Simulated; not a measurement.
Timings for C24H15F5O3S2: PBE, B2PLYP and more

C24H15F5O3S2 has 49 atoms, and is taken here with a charge of −1 and with spin multiplicity 2. A run at the B2PLYP/def2-SVP level (559 basis functions) needed 24 s, on one NVIDIA H100 GPU and 2 threads of an AMD EPYC 7R13 (Zen 3), building on an earlier run. Every run below took under a minute.

Neighbour distances include: S–O 1.48 to 1.52 Å, C–S 1.80 to 1.84 Å, C–F 1.33 to 1.34 Å, C–C 1.40 to 1.41 Å. No bond of normal length joins C6F5O3S and C18H15S, which come within 2.02 Å. Single points, run with an electronic-structure code. Settings: def2-SVP (559 functions); unrestricted; no search from other starts; density fitting. Each one ran with one NVIDIA H100 GPU and 2 threads of an AMD EPYC 7R13 (Zen 3).

Method   Energy (hartree)  Wall time  Notes
PBE-D4   −2441.16865       17 s       started from an earlier run
PBE0-D4  −2441.25577       28 s
B2PLYP   −2441.38005       24 s       42 frozen orbitals; started from an earlier run

No ratio to PBE-D4 is drawn for PBE0-D4 or B2PLYP, because of different settings or a start from an earlier run. The highest filled level lies above zero in at least one run, where the extra charge is then held only by the finite basis.

The B2PLYP run was launched with:
    dft run in.yaml --threads 2 --pin off --events-out ev --progress --plain --max-ram 32768MiB --backend cuda --devices 0, --max-vram 18GiB

Each time is the wall time of a single run on a host shared with other jobs, which makes it rough. Other jobs may have used the GPU too. The program was a development build of December 2026, and later builds may differ in speed. The results hold for the settings shown, and need not be converged.
